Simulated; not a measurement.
How long does HSE06 take for Ga32AlO48?

The system is a supercell of composition Ga32AlO48 with a charge of +2 per cell. A run at the HSE06 level (81 atoms, 1×1×1 k mesh) took 6.2 min, on 8 threads of an Arm Neoverse V1, building on an earlier run. Every run below took under ten minutes.

Cell: 81 atoms, edges of 10.798 Å, angles of 55.9°, 9.94 Å³ per atom. Single points with forces, run with an electronic-structure code. Settings: a 1×1×1 k mesh; spin-polarised; total moment held. Each one ran with 8 threads of an Arm Neoverse V1.

Method  Basis                         Gap (eV)  Largest force (eV/Å)  Net moment (μB)  Wall time  Notes
PBE     PAW (an earlier set), 420 eV  0.04      0.002                 1.00             8.3 s      started from an earlier run
r²SCAN  PAW (an earlier set), 500 eV  0.06      0.157                 1.00             43 s
HSE06   PAW (an earlier set), 420 eV  0.32      0.191                 1.00             6.2 min    started from an earlier run; also populations, field gradients and analysis of states

No ratio to PBE is drawn for r²SCAN or HSE06, since the runs differ in settings. The gap is 0.28 eV wider with HSE06 than with PBE. At one k point in this cell, the results of HSE06 may be off.

The HSE06 run was launched with:
    dft run input.yaml --threads 8 --pin off --max-ram 19783MiB --backend cpu --events-out ev --progress --plain --runs-dir out

Each time is the wall time of a single run on a shared host, where other jobs can slow it. The times of the program are those of a development build of December 2026. With spin, its times can include a search for a lower state. Gaps lie between the cell's highest filled and lowest empty level on the k mesh. The 1×1×1 mesh is coarse, and a denser one would cost more. Results belong to these settings; their convergence is not shown here.
